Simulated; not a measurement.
# C5H9BSi: results and run times by method

C5H9BSi (SMILES CC1=CBC([SiH3])=C1) has 16 atoms, and is taken here as neutral and with spin multiplicity 1. A run at the CCSD(T)/def2-SVP level (147 basis functions) finished in 62 s, on 2 threads of an Arm Neoverse V1. Every run below took under five minutes.

Neighbour distances include: Si–C 1.86 Å, C–C 1.36 to 1.52 Å, B–C 1.57 to 1.61 Å, Si–H 1.51 Å. Single points, run with an electronic-structure code. Hardware for each run: 2 threads of an Arm Neoverse V1.
- MP2 (def2-TZVPP, 354 functions; 11 frozen orbitals): 24 s; energy −509.25391 hartree, correlation energy −1.01796 hartree
- CCSD(T) (def2-SVP, 147 functions; 11 frozen orbitals): 62 s; energy −508.84682 hartree, correlation energy −0.94778 hartree

No ratio is drawn from the two times, since the runs differ in settings.

Another geometry was used too. Neighbour distances include: Si–C 1.87 Å, C–C 1.34 to 1.49 Å, B–C 1.56 to 1.59 Å, Si–H 1.47 Å. Single point, computed with an electronic-structure code. Settings: def2-SVP (147 functions); no search from other starts. r²SCAN-D4 took 4.5 s on 2 threads of an Arm Neoverse V1. Result: energy −509.81090 hartree, HOMO–LUMO gap 2.02 eV.

The CCSD(T)/def2-SVP run was launched with `dft run input.yaml --threads 2 --pin off --max-ram 5220MiB --events-out events.jsonl --progress --plain --runs-dir runs`.

Each time is the wall time of a single run on a host shared with other jobs, which makes it rough. The times of the program are those of a development build of December 2026. Unless noted, its times include a search for a lower state from other starts. Results belong to these settings; their convergence is not shown here.
